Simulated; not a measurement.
# CH2O3 at 7 levels of theory: results, times and hardware

CH2O3 (SMILES O.O=C=O) has 6 atoms, and is taken here as neutral and with spin multiplicity 1. A geometry optimisation at the MP2/def2-TZVPP level (152 basis functions) finished in 77 s, on 2 threads of an Arm Neoverse V2. Every run below took under five minutes.

Neighbour distances at the start: C–O 1.18 Å, O–H 0.98 Å. No bond of normal length joins H2O and CO2, which come within 2.71 Å. Geometry optimisations, computed with an electronic-structure code.

| Method | Basis | Energy (hartree) | Dipole (D) | Wall time | Hardware | Notes |
| --- | --- | --- | --- | --- | --- | --- |
| PBE-D4 | def2-SVP (66 functions) | −264.53894 | 2.09 | 3.6 s | 2 threads, Intel Xeon Platinum 8488C (Sapphire Rapids) |  |
| r²SCAN-D4 | def2-TZVPP (152 functions) | −265.00841 | 2.30 | 15 s | 4 threads, Intel Xeon Platinum 8488C (Sapphire Rapids) |  |
| HF | 6-31G* (64 functions) | −263.65018 | 2.58 | 11 s | 2 threads, Intel Xeon Platinum 8488C (Sapphire Rapids) |  |
| B3LYP-D4 | def2-TZVPP (152 functions) | −265.14366 | 2.31 | 13 s | 4 threads, Intel Xeon Platinum 8488C (Sapphire Rapids) |  |
| PBE0-D4 | def2-TZVPP (152 functions) | −264.85333 | 2.30 | 31 s | 2 threads, Arm Neoverse V2 |  |
| B2PLYP | def2-TZVPP (152 functions) | −264.96838 | – | 35 s | 4 threads, AMD EPYC 9R45 (Zen 5) | 4 frozen orbitals |

No ratio to PBE-D4/def2-SVP is drawn for the higher levels, since the runs differ in hardware and settings.

Neighbour distances at the start: C–O 1.16 Å, O–H 0.96 Å. No bond of normal length joins H2O and CO2, which come within 2.78 Å. Geometry optimisation, computed with an electronic-structure code. Settings: def2-TZVPP (152 functions). MP2 (4 frozen orbitals) took 77 s on 2 threads of an Arm Neoverse V2. Result: energy −264.64269 hartree, correlation energy −0.86262 hartree.

The MP2/def2-TZVPP run was launched with `dft run input.yaml --threads 2 --pin off --max-ram 5120MiB --backend cpu --events-out ev --progress --plain --runs-dir out`.

Each time is the wall time of a single run on a host shared with other jobs, which makes it rough. The program was a development build of December 2026, and later builds may differ in speed. Unless noted, its times include a search for a lower state from other starts. Results belong to these settings; their convergence is not shown here.
